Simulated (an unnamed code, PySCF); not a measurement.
# C8H16 at 15 levels of theory: results, times and hardware

C8H16 (SMILES CC1CCC(C)CC1) has 24 atoms, and is taken here as neutral and with spin multiplicity 1. A run at the CCSD(T)/def2-TZVPP level (472 basis functions) finished in 65 s in the unnamed code, on one NVIDIA H100 GPU and 4 threads of an AMD EPYC 7R13 (Zen 3).

Neighbour distances: C–C 1.52 to 1.53 Å, C–H 1.09 to 1.10 Å. Single points, computed with the unnamed code. Each run used one NVIDIA H100 GPU and 4 threads of an AMD EPYC 7R13 (Zen 3).

| Method | Basis | Energy (hartree) | Correlation energy (hartree) | HOMO–LUMO gap (eV) | Dipole (D) | Wall time | Notes |
| --- | --- | --- | --- | --- | --- | --- | --- |
| BLYP-D4 | def2-TZVPP (472 functions) | −314.46030 | – | 7.03 | – | 4.9 s |  |
| revPBE-D4 | def2-TZVPP (472 functions) | −314.57991 | – | 7.14 | – | 6.0 s |  |
| B97M-V | def2-TZVPP (472 functions) | −314.63536 | – | 7.61 | – | 9.5 s |  |
| r²SCAN-D4 | def2-TZVPP (472 functions) | −314.42480 | – | 8.03 | 0.18 | 8.0 s | also forces |
| BHLYP-D4 | def2-TZVPP (472 functions) | −314.43695 | – | 11.07 | – | 9.0 s |  |
| HSE06-D4 | def2-TZVPP (472 functions) | −314.22642 | – | 8.42 | – | 11 s |  |
| PBE0-D4 | def2-TZVPP (472 functions) | −314.24825 | – | 9.19 | – | 20 s |  |
| PBE-QIDH | def2-TZVPP (472 functions) | −314.19487 | – | – | – | 12 s | 8 frozen orbitals |
| MP2 | def2-QZVPP (936 functions) | −313.88316 | −1.48180 | – | – | 29 s | 8 frozen orbitals |
| RPA@PBE | def2-TZVPP (472 functions) | −314.64769 | −2.33424 | – | – | 4.3 s | 8 frozen orbitals |
| CCSD(T) | def2-TZVPP (472 functions) | −313.92313 | −1.53609 | – | – | 65 s | 8 frozen orbitals |

No ratio to BLYP-D4/def2-TZVPP is drawn for the higher levels, because of different settings or a GPU on a shared host.

Another geometry was used too. Neighbour distances: C–C 1.52 Å, C–H 1.09 to 1.10 Å. Single points, computed with PySCF 2.14.0. Settings: def2-SVP (192 functions). Hardware for each run: 1 thread of an Intel Xeon at 2.7 GHz.

| Method | Energy (hartree) | HOMO–LUMO gap (eV) | Notes |
| --- | --- | --- | --- |
| PBE | −313.82628 | 7.79 |  |
| M06-L | −314.23685 | 8.95 |  |
| PBE0 | −313.90114 | 9.99 |  |
| B2PLYP | −313.89560 | – | 8 frozen orbitals |

The CCSD(T)/def2-TZVPP run was launched with `dft run in.yaml --threads 4 --pin off --events-out ev --progress --plain --max-ram 66560MiB --backend cuda --devices 0, --max-vram 37GiB`.

Times are wall-clock times, each measured once on a host shared with other jobs, which makes it rough. Other jobs may have used the GPU too. The times of the unnamed code are those of a development build of December 2026. Unless noted, its times include a search for a lower state from other starts. The results hold for the settings shown, and need not be converged.
